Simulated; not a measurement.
# Timings for C5H7NS: r²SCAN, CCSD(T) and more

C5H7NS (SMILES N#CC1CCC1S) has 14 atoms, and is taken here as neutral and with spin multiplicity 1. A run at the CCSD(T)/def2-SVP level (137 basis functions) needed 40 s, on 2 threads of an Arm Neoverse V2.

Neighbour distances include: C–S 1.83 Å, C–N 1.17 Å, C–C 1.45 to 1.57 Å, S–H 1.36 Å. Single points, computed with an electronic-structure code. Each run used 2 threads of an Arm Neoverse V2.

| Method | Basis | Energy (hartree) | Correlation energy (hartree) | Wall time | Notes |
| --- | --- | --- | --- | --- | --- |
| MP2 | def2-TZVPP (326 functions) | −646.64277 | −1.18995 | 16 s | 11 frozen orbitals |
| CCSD(T) | def2-SVP (137 functions) | −646.10449 | −1.06463 | 40 s | 11 frozen orbitals |

No cost ratio is given, since the runs differ in settings.

Another geometry was used too. Neighbour distances include: C–S 1.83 Å, C–N 1.14 Å, C–C 1.44 to 1.55 Å, S–H 1.33 Å. Single point, computed with an electronic-structure code. Settings: def2-SVP (137 functions); no search from other starts. r²SCAN-D4 took 3.6 s on 2 threads of an Arm Neoverse V2. Result: energy −647.15274 hartree, HOMO–LUMO gap 5.64 eV.

The CCSD(T)/def2-SVP run was launched with `dft run input.yaml --threads 2 --pin off --max-ram 5220MiB --events-out events.jsonl --progress --plain --runs-dir runs`.

Times are wall-clock times, each measured once on a host shared with other jobs, which makes it rough. The times of the program are those of a development build of December 2026. Unless noted, its times include a search for a lower state from other starts. The results hold for the settings shown, and need not be converged.
